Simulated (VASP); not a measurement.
# How long does r²SCAN take for O3I?

The system is a periodic cell of composition O3I. A run at the r²SCAN level (4 atoms, 2×2×2 shifted k mesh) finished in 86 s in VASP, with 1 MPI rank on an Intel Xeon Platinum 8481C (Sapphire Rapids). Every run below took under five minutes.

Cell: 4 atoms, edges of 4.174, 4.049 and 4.087 Å, angles of 90.5°, 93.1° and 87.8°, 17.23 Å³ per atom. Single points with forces and stress, computed with VASP 6.6.1. Settings: a 2×2×2 shifted k mesh; no spin polarisation.
- PBE (plane waves to 600 eV with PAW (I, O)): 11 s with 1 MPI rank on an Intel Xeon Platinum 8488C (Sapphire Rapids); no gap, pressure 2.0 GPa, largest force 0.195 eV/Å
- r²SCAN (plane waves to 660 eV with PAW (I, O); also fields on a grid): 86 s with 1 MPI rank on an Intel Xeon Platinum 8481C (Sapphire Rapids); no gap, pressure −2.0 GPa, largest force 0.309 eV/Å

No ratio is drawn from the two times, since the runs differ in hardware and settings. The time of r²SCAN includes a first step with PBE, which took 16 s. A busy host probably lengthened the run of r²SCAN.

Each step of the r²SCAN run was launched with `mpirun -np 1 vasp_std > vasp.out`.

Times are wall-clock times, each measured once on a shared host, where other jobs can slow it. The 2×2×2 mesh is coarse, and a denser one would cost more. Results belong to these settings; their convergence is not shown here.
